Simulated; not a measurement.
# How long does CCSD(T) take for CH3BBrInO?

CH3BBrInO (SMILES Br[B]1O[CH2][InH]1) has 8 atoms, and is taken here as neutral and with spin multiplicity 1. A run at the CCSD(T)/def2-TZVPP level (233 basis functions) needed 3.5 min, on 4 threads of an Arm Neoverse V2. Every run below took under five minutes.

Neighbour distances include: In–C 2.24 Å, In–B 2.28 Å, B–Br 1.92 Å, C–O 1.46 Å. Single points, computed with an electronic-structure code. Each one ran with 4 threads of an Arm Neoverse V2.

| Method | Basis | Energy (hartree) | Correlation energy (hartree) | HOMO–LUMO gap (eV) | Dipole (D) | Wall time | Notes |
| --- | --- | --- | --- | --- | --- | --- | --- |
| BLYP-D4 | def2-TZVPP (233 functions) | −2904.29998 | – | 2.39 | – | 2.6 s | core potential |
| revPBE-D4 | def2-TZVPP (233 functions) | −2904.15214 | – | 2.50 | – | 2.2 s | core potential |
| B97M-V | def2-TZVPP (233 functions) | −2903.87406 | – | 2.71 | – | 9.5 s | core potential |
| r²SCAN-D4 | def2-TZVPP (233 functions) | −2904.32601 | – | 2.85 | 2.59 | 5.5 s | core potential; also forces |
| HSE06-D4 | def2-TZVPP (233 functions) | −2903.88595 | – | 3.47 | – | 3.6 s | core potential |
| PBE0-D4 | def2-TZVPP (233 functions) | −2903.89028 | – | 4.22 | – | 3.2 s | core potential |
| r²SCAN0-D4 | def2-TZVPP (233 functions) | −2904.27171 | – | 4.47 | – | 6.0 s | core potential |
| B2PLYP | def2-TZVPP (233 functions) | −2903.63754 | – | – | – | 6.0 s | 16 frozen orbitals; core potential |
| MP2 | x2c-TZVPPall (243 functions) | −8623.19618 | −1.08662 | – | – | 5.5 s | 30 frozen orbitals |
| RPA@PBE | def2-TZVPP (233 functions) | −2902.38309 | −1.60660 | – | – | 6.0 s | 16 frozen orbitals; core potential |
| CCSD(T) | def2-TZVPP (233 functions) | −2901.96501 | −1.11673 | – | – | 3.5 min | 16 frozen orbitals; core potential |

At the same numerical settings on the same kind of machine, B2PLYP/def2-TZVPP took about 2.3 times as long as BLYP-D4/def2-TZVPP, RPA@PBE/def2-TZVPP about 2.3 times and CCSD(T)/def2-TZVPP about 81 times. No ratio to BLYP-D4/def2-TZVPP is drawn for r²SCAN-D4/def2-TZVPP or MP2/x2c-TZVPPall, since the runs differ in settings.

The CCSD(T)/def2-TZVPP run was launched with `dft run in.yaml --threads 4 --pin off --events-out ev --progress --plain --max-ram 10444MiB`.

Each time is the wall time of a single run on a shared host, where other jobs can slow it. The program was a development build of December 2026, and later builds may differ in speed. Unless noted, its times include a search for a lower state from other starts. Results belong to these settings; their convergence is not shown here.
